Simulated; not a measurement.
# Cd9Zn7S16: results and run times by method

The system is a periodic cell of composition Cd9Zn7S16. A run at the HSE06 level (64 atoms, 1×1×1 k mesh) finished in 33 s, on one NVIDIA GB300 GPU and 8 threads of an Arm Neoverse V2. Every run below took under a minute.

Cell: 64 atoms, space group P1, edges of 11.232 Å, angles of 90°, 22.14 Å³ per atom. Single points with forces, populations and analysis of states, computed with an electronic-structure code. Settings: a 1×1×1 k mesh; no spin polarisation. Each run used one NVIDIA GB300 GPU and 8 threads of an Arm Neoverse V2.
- PBE (plane waves to 420 eV with PAW): 3.4 s; gap 1.47 eV, largest force 0.067 eV/Å
- r²SCAN (plane waves to 500 eV with PAW): 5.6 s; gap 1.95 eV, largest force 0.111 eV/Å
- HSE06 (plane waves to 420 eV with PAW): 33 s; gap 2.59 eV, largest force 0.113 eV/Å

No ratio to PBE is drawn for r²SCAN or HSE06, because of different settings or a GPU on a shared host. The gap is 1.12 eV wider with HSE06 than with PBE.

The HSE06 run was launched with `dft run in.yaml --threads 8 --pin off --max-ram 118750MiB --runs-dir r --events-out ev --progress --plain --backend cuda --devices 0,`.

Times are wall-clock times, each measured once on a shared host, where other jobs can slow it. Other jobs may have used the GPU too. The program was a development build of December 2026, and later builds may differ in speed. Gaps are read on the k mesh, which can miss the band edges. The results hold for the settings shown, and need not be converged.
